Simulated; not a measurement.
# How long does CCSD(T) take for C4H5BO2?

C4H5BO2 (SMILES C#CB(O)CC=O) has 12 atoms, and is taken here as neutral and with spin multiplicity 1. A run at the CCSD(T)/def2-TZVPP level (287 basis functions) finished in 3.3 min, on 4 threads of an Intel Xeon 6975P-C (Granite Rapids). Every run below took under five minutes.

Neighbour distances include: C–O 1.20 Å, B–O 1.35 Å, C–C 1.21 to 1.49 Å, B–C 1.53 to 1.58 Å. Single points, run with an electronic-structure code. Hardware for each run: 4 threads of an Intel Xeon 6975P-C (Granite Rapids).

| Method | Basis | Energy (hartree) | Correlation energy (hartree) | HOMO–LUMO gap (eV) | Dipole (D) | Wall time | Notes |
| --- | --- | --- | --- | --- | --- | --- | --- |
| LDA | def2-TZVPP (287 functions) | −328.06608 | – | 3.17 | – | 0.85 s |  |
| revPBE-D4 | def2-TZVPP (287 functions) | −330.78838 | – | 3.36 | – | 1.3 s |  |
| B97M-V | def2-TZVPP (287 functions) | −330.83197 | – | 4.11 | – | 4.6 s |  |
| r²SCAN-D4 | def2-TZVPP (287 functions) | −330.67599 | – | 3.85 | 4.28 | 2.6 s | also forces |
| HSE06-D4 | def2-TZVPP (287 functions) | −330.45924 | – | 5.06 | – | 2.1 s |  |
| PBE0-D4 | def2-TZVPP (287 functions) | −330.47691 | – | 5.85 | – | 1.9 s |  |
| r²SCANh-D4 | def2-TZVPP (287 functions) | −330.65738 | – | 4.79 | – | 2.9 s |  |
| B2PLYP | def2-TZVPP (287 functions) | −330.60538 | – | – | – | 4.1 s | 7 frozen orbitals |
| MP2 | def2-QZVPP (549 functions) | −330.21046 | −1.26272 | – | – | 19 s | 7 frozen orbitals |
| RPA@PBE | def2-TZVPP (287 functions) | −330.72025 | −1.85948 | – | – | 3.9 s | 7 frozen orbitals |
| CCSD(T) | def2-TZVPP (287 functions) | −330.19433 | −1.26118 | – | – | 3.3 min | 7 frozen orbitals |

At the same numerical settings on the same kind of machine, B2PLYP/def2-TZVPP took about 3.1 times as long as revPBE-D4/def2-TZVPP, RPA@PBE/def2-TZVPP about 3.0 times and CCSD(T)/def2-TZVPP about 150 times. No ratio to revPBE-D4/def2-TZVPP is drawn for r²SCAN-D4/def2-TZVPP or MP2/def2-QZVPP, since the runs differ in settings.

The CCSD(T)/def2-TZVPP run was launched with `dft run in.yaml --threads 4 --pin off --events-out ev --progress --plain --max-ram 10444MiB`.

Each time is the wall time of a single run on a shared host, where other jobs can slow it. The times of the program are those of a development build of December 2026. Unless noted, its times include a search for a lower state from other starts. Results belong to these settings; their convergence is not shown here.
